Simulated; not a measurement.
# How long does CCSD(T) take for Si5F3?

Si5F3 has 8 atoms, and is taken here as neutral and with spin multiplicity 2. A run at the CCSD(T)/def2-SVP level (132 basis functions) took 52 s, on 4 threads of an Arm Neoverse V2, building on an earlier run. Every run below took under a minute.

Neighbour distances: Si–Si 2.35 to 2.45 Å, Si–F 1.63 Å. Single points, computed with an electronic-structure code. Settings: unrestricted; no search from other starts. Each run used 4 threads of an Arm Neoverse V2.

| Method | Basis | Energy (hartree) | Correlation energy (hartree) | Dipole (D) | Wall time | Notes |
| --- | --- | --- | --- | --- | --- | --- |
| PBE-D4 | def2-TZVP (278 functions) | −1746.31664 | – | – | 7.0 s | started from an earlier run |
| B97M-V | def2-TZVP (278 functions) | −1746.82571 | – | – | 27 s | started from an earlier run |
| r²SCAN-D4 | def2-TZVP (278 functions) | −1747.04954 | – | 0.73 | 20 s | started from an earlier run; also forces |
| HF | 6-31G (92 functions) | −1742.66295 | – | – | 1.3 s |  |
| B3LYP-D4 | 6-31G (92 functions) | −1746.87160 | – | – | 3.0 s |  |
| PBE0-D4 | def2-TZVP (278 functions) | −1746.41990 | – | – | 18 s | started from an earlier run |
| r²SCAN0-D4 | def2-TZVP (278 functions) | −1746.97653 | – | – | 31 s | started from an earlier run |
| MP2 | def2-TZVP (278 functions) | −1744.49919 | −1.28133 | – | 15 s | 28 frozen orbitals; started from an earlier run |
| RPA@PBE | def2-TZVP (278 functions) | −1745.12047 | −2.02408 | – | 15 s | 28 frozen orbitals; started from an earlier run |
| CCSD(T) | def2-SVP (132 functions) | −1743.37048 | −1.06767 | – | 52 s | 28 frozen orbitals; started from an earlier run |

At the same numerical settings on the same kind of machine, B3LYP-D4/6-31G took about 2.3 times as long as HF/6-31G. No ratio to HF/6-31G is drawn for the other higher levels, since the runs differ in settings. ⟨S²⟩ of the unrestricted determinant reaches 1.03, against 0.75 for a pure spin state.

The CCSD(T)/def2-SVP run was launched with `dft run in.yaml --threads 4 --pin off --events-out ev --progress --plain --max-ram 4787MiB`.

Each time is the wall time of a single run on a shared host, where other jobs can slow it. The times of the program are those of a development build of December 2026. Results belong to these settings; their convergence is not shown here.
